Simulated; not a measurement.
# The cost of calculations on C3H7F3OSi

C3H7F3OSi (SMILES C[Si](C)(O)C(F)(F)F) has 15 atoms, and is taken here as neutral and with spin multiplicity 1. A run at the CCSD(T)/def2-SVP level (151 basis functions) took 2.5 min, on 2 threads of an Intel Xeon at 2.5 GHz (Skylake/Cascade Lake). Every run below took under five minutes.

Neighbour distances include: Si–O 1.68 Å, Si–C 1.87 to 1.94 Å, C–F 1.36 to 1.37 Å, O–H 0.97 Å. Single points, run with an electronic-structure code. Each run used 2 threads of an Intel Xeon at 2.5 GHz (Skylake/Cascade Lake).
- MP2 (def2-TZVPP, 357 functions; 12 frozen orbitals): 45 s; energy −781.72003 hartree, correlation energy −1.61916 hartree
- CCSD(T) (def2-SVP, 151 functions; 12 frozen orbitals): 2.5 min; energy −780.72587 hartree, correlation energy −1.33754 hartree

No ratio is drawn from the two times, since the runs differ in settings.

Another geometry was used too. Neighbour distances include: Si–O 1.62 Å, Si–C 1.89 to 1.96 Å, C–F 1.35 to 1.36 Å, O–H 0.96 Å. Single point, run with an electronic-structure code. Settings: def2-SVP (151 functions); no search from other starts. r²SCAN-D4 took 6.9 s on 2 threads of an Intel Xeon at 2.5 GHz (Skylake/Cascade Lake). Result: energy −782.13102 hartree, HOMO–LUMO gap 7.84 eV.

The CCSD(T)/def2-SVP run was launched with `dft run input.yaml --threads 2 --pin off --max-ram 5220MiB --events-out events.jsonl --progress --plain --runs-dir runs`.

Each time is the wall time of a single run on a host shared with other jobs, which makes it rough. The times of the program are those of a development build of December 2026. Unless noted, its times include a search for a lower state from other starts. Results belong to these settings; their convergence is not shown here.
